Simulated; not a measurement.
# How long does CCSD(T) take for CH4AlB2Cl?

CH4AlB2Cl has 9 atoms, and is taken here as neutral and with spin multiplicity 1. A run at the CCSD(T)/def2-TZVPP level (233 basis functions) took 96 s, on 2 threads of an Intel Xeon Platinum 8581C (Emerald Rapids). Every run below took under five minutes.

Neighbour distances include: B–Cl 1.72 Å, Al–C 2.02 Å, Al–B 2.11 to 2.34 Å, B–C 1.50 Å. Single points, run with an electronic-structure code. Each one ran with 2 threads of an Intel Xeon Platinum 8581C (Emerald Rapids).

| Method | Basis | Energy (hartree) | Correlation energy (hartree) | HOMO–LUMO gap (eV) | Dipole (D) | Wall time | Notes |
| --- | --- | --- | --- | --- | --- | --- | --- |
| LDA | def2-TZVPP (233 functions) | −789.37970 | – | 1.32 | – | 1.7 s |  |
| revPBE-D4 | def2-TZVPP (233 functions) | −792.72244 | – | 1.46 | – | 2.4 s |  |
| B97M-V | def2-TZVPP (233 functions) | −792.71663 | – | 1.79 | – | 9.0 s |  |
| r²SCAN-D4 | def2-TZVPP (233 functions) | −792.74676 | – | 1.75 | 1.51 | 5.5 s | also forces |
| HSE06-D4 | def2-TZVPP (233 functions) | −792.46112 | – | 2.51 | – | 4.1 s |  |
| PBE0-D4 | def2-TZVPP (233 functions) | −792.48135 | – | 3.28 | – | 3.8 s |  |
| ωB97X-V | def2-TZVPP (233 functions) | −792.72798 | – | 7.58 | – | 8.5 s |  |
| B2PLYP | def2-TZVPP (233 functions) | −792.52018 | – | – | – | 9.0 s | 13 frozen orbitals |
| MP2 | def2-QZVPP (431 functions) | −791.69008 | −0.67422 | – | – | 28 s | 13 frozen orbitals |
| RPA@PBE | def2-TZVPP (233 functions) | −792.03254 | −1.09682 | – | – | 6.5 s | 13 frozen orbitals |
| CCSD(T) | def2-TZVPP (233 functions) | −791.70352 | −0.71114 | – | – | 96 s | 13 frozen orbitals |

With matching settings and hardware, B2PLYP/def2-TZVPP took about 5.3 times as long as LDA/def2-TZVPP, RPA@PBE/def2-TZVPP about 3.8 times and CCSD(T)/def2-TZVPP about 56 times. No ratio to LDA/def2-TZVPP is drawn for r²SCAN-D4/def2-TZVPP or MP2/def2-QZVPP, since the runs differ in settings.

The CCSD(T)/def2-TZVPP run was launched with `dft run in.yaml --threads 2 --pin off --events-out ev --progress --plain --max-ram 4352MiB`.

Times are wall-clock times, each measured once on a shared host, where other jobs can slow it. The times of the program are those of a development build of December 2026. Unless noted, its times include a search for a lower state from other starts. Results belong to these settings; their convergence is not shown here.
